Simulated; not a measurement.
# C5H6Cl at 2 levels of theory: results, times and hardware

C5H6Cl (SMILES CC1C2[C+](Cl)C12) has 12 atoms, and is taken here with a charge of +1 and with spin multiplicity 1. A run at the r²SCAN-D4/def2-SVP level (118 basis functions) took 2.7 s, on 2 threads of an Intel Xeon at 2.7 GHz. Every run below took under ten seconds.

Neighbour distances: C–Cl 1.63 Å, C–C 1.41 to 1.68 Å, C–H 1.08 to 1.09 Å. Single points, computed with an electronic-structure code. Each run used 2 threads of an Intel Xeon at 2.7 GHz.

| Method | Basis | Energy (hartree) | Wall time | Notes |
| --- | --- | --- | --- | --- |
| r²SCAN-D4 | def2-SVP (118 functions) | −653.53790 | 2.7 s | no search from other starts |
| HF | STO-3G (40 functions) | −644.76153 | 0.43 s |  |

No cost ratio is given, since the runs differ in settings.

The r²SCAN-D4/def2-SVP run was launched with `dft run input.yaml --threads 2 --pin off --max-ram 4350MiB --events-out events.jsonl --progress --plain --runs-dir runs`.

Each time is the wall time of a single run on a shared host, where other jobs can slow it. The times of the program are those of a development build of December 2026. Unless noted, its times include a search for a lower state from other starts. Results belong to these settings; their convergence is not shown here.
